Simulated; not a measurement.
# C4H7BGeN2 at 3 levels of theory: results, times and hardware

C4H7BGeN2 (SMILES Bc1nccn[c]1[GeH3]) has 15 atoms, and is taken here as neutral and with spin multiplicity 1. A run at the CCSD(T)/def2-SVP level (165 basis functions) finished in 3.0 min, on 2 threads of an Arm Neoverse V1.

Neighbour distances include: Ge–C 1.99 Å, C–N 1.33 to 1.36 Å, C–C 1.40 to 1.42 Å, B–C 1.56 Å. Single points, run with an electronic-structure code. Each run used 2 threads of an Arm Neoverse V1.

| Method | Basis | Energy (hartree) | Correlation energy (hartree) | Wall time | Notes |
| --- | --- | --- | --- | --- | --- |
| MP2 | def2-TZVPP (363 functions) | −2365.92442 | −1.37284 | 36 s | 16 frozen orbitals |
| CCSD(T) | def2-SVP (165 functions) | −2365.20507 | −1.23820 | 3.0 min | 16 frozen orbitals |

No ratio is drawn from the two times, since the runs differ in settings.

Another geometry was used too. Neighbour distances include: Ge–C 1.96 Å, C–N 1.32 to 1.34 Å, C–C 1.39 to 1.41 Å, B–C 1.55 Å. Single point, run with an electronic-structure code. Settings: def2-SVP (165 functions); no search from other starts. r²SCAN-D4 took 6.3 s on 2 threads of an Arm Neoverse V1. Result: energy −2367.28429 hartree, HOMO–LUMO gap 2.34 eV.

The CCSD(T)/def2-SVP run was launched with `dft run input.yaml --threads 2 --pin off --max-ram 5220MiB --events-out events.jsonl --progress --plain --runs-dir runs`.

Each time is the wall time of a single run on a host shared with other jobs, which makes it rough. The times of the program are those of a development build of December 2026. Unless noted, its times include a search for a lower state from other starts. Results belong to these settings; their convergence is not shown here.
